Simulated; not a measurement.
# The cost of calculations on C2H10AlNSi

C2H10AlNSi (SMILES C[SiH2][N](C)[AlH2]) has 15 atoms, and is taken here as neutral and with spin multiplicity 1. A run at the CCSD(T)/def2-TZVPP level (317 basis functions) needed 16 min, on 4 threads of an Arm Neoverse V2.

Neighbour distances include: Si–N 1.73 Å, Si–C 1.87 Å, Al–N 1.78 Å, C–N 1.46 Å. Single points, run with an electronic-structure code. Hardware for each run: 4 threads of an Arm Neoverse V2.

| Method | Basis | Energy (hartree) | Correlation energy (hartree) | HOMO–LUMO gap (eV) | Dipole (D) | Wall time | Notes |
| --- | --- | --- | --- | --- | --- | --- | --- |
| PBE-D4 | def2-TZVPP (317 functions) | −668.54450 | – | 4.23 | 1.29 | 3.2 s | also forces |
| r²SCAN-D4 | def2-TZVPP (317 functions) | −668.88232 | – | 4.79 | 1.28 | 6.0 s | also forces |
| B3LYP-D4 | def2-TZVPP (317 functions) | −669.09430 | – | 5.78 | 1.19 | 7.0 s | also forces |
| PBE0-D4 | def2-TZVPP (317 functions) | −668.62023 | – | 6.20 | – | 4.1 s |  |
| ωB97X-V | def2-TZVPP (317 functions) | −668.89510 | – | 10.41 | – | 11 s |  |
| B2PLYP | def2-TZVPP (317 functions) | −668.65575 | – | – | – | 8.0 s | 13 frozen orbitals |
| MP2 | def2-QZVPP (611 functions) | −667.83226 | −0.82950 | – | – | 37 s | 13 frozen orbitals |
| CCSD(T) | def2-TZVPP (317 functions) | −667.85002 | −0.87067 | – | – | 16 min | 13 frozen orbitals |

On like hardware and at like settings, r²SCAN-D4/def2-TZVPP took about 1.9 times as long as PBE-D4/def2-TZVPP, and B3LYP-D4/def2-TZVPP about 2.2 times. No ratio to PBE-D4/def2-TZVPP is drawn for the other higher levels, since the runs differ in settings.

The CCSD(T)/def2-TZVPP run was launched with `dft run in.yaml --threads 4 --pin off --events-out ev --progress --plain --max-ram 10444MiB`.

Each time is the wall time of a single run on a shared host, where other jobs can slow it. The times of the program are those of a development build of December 2026. Unless noted, its times include a search for a lower state from other starts. Results belong to these settings; their convergence is not shown here.
